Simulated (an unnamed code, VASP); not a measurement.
What PBE and HSE06 cost for PdGe3

The system is a crystal of composition PdGe3. A run at the HSE06 level (4 atoms, 4×4×4 k mesh) finished in 31 s in the unnamed code, on one NVIDIA H100 GPU and 2 threads of an AMD EPYC 7R13 (Zen 3).

Cell: 4 atoms, space group Pm-3m, edges of 4.142 Å, angles of 90°, 17.77 Å³ per atom. Single points with forces and stress, computed with the unnamed code. Settings: no spin polarisation.

Method  Basis        k mesh  Gap (eV)  Pressure (GPa)  Wall time  Hardware                                            Notes
PBE     PAW, 420 eV  4×4×4   none      −0.3            0.36 s     2 threads, AMD EPYC 9R45 (Zen 5)
r²SCAN  PAW, 500 eV  7×7×7   none      −2.8            7.0 s      2 threads, Arm Neoverse V2                          also bands on a path
HSE06   PAW, 420 eV  4×4×4   none      −2.6            31 s       1 × NVIDIA H100 + 2 threads, AMD EPYC 7R13 (Zen 3)  also bands on a path and fields on a grid
PBE0    PAW, 420 eV  4×4×4   none      −2.6            13 s       2 threads, AMD EPYC 9R45 (Zen 5)

No ratio to PBE is drawn for r²SCAN, HSE06 or PBE0, because of different hardware or settings or a very short run.

The starting cell is the same as above. Relaxations of cell and atoms, run with VASP 6.6.1. Settings: no spin polarisation.

Method  Basis                   k mesh  Relaxed volume (Å³/atom)  Gap (eV)  Hardware
PBE     PAW (Ge_d, Pd), 600 eV  5×5×5   17.72                     none      1 MPI rank, Intel Xeon 6975P-C (Granite Rapids)
HSE06   PAW (Ge_d, Pd), 500 eV  4×4×4   17.23                     none      1 MPI rank, AMD EPYC (Zen 5)

HSE06 includes a first relaxation with PBE.

Each step of the HSE06 (VASP) run was launched with:
    mpirun -np 1 vasp_std > vasp.out

Each time is the wall time of a single run on a host shared with other jobs, which makes it rough. Other jobs may have used the GPU too. The unnamed code was a development build of December 2026, and later builds may differ in speed. Results belong to these settings; their convergence is not shown here.
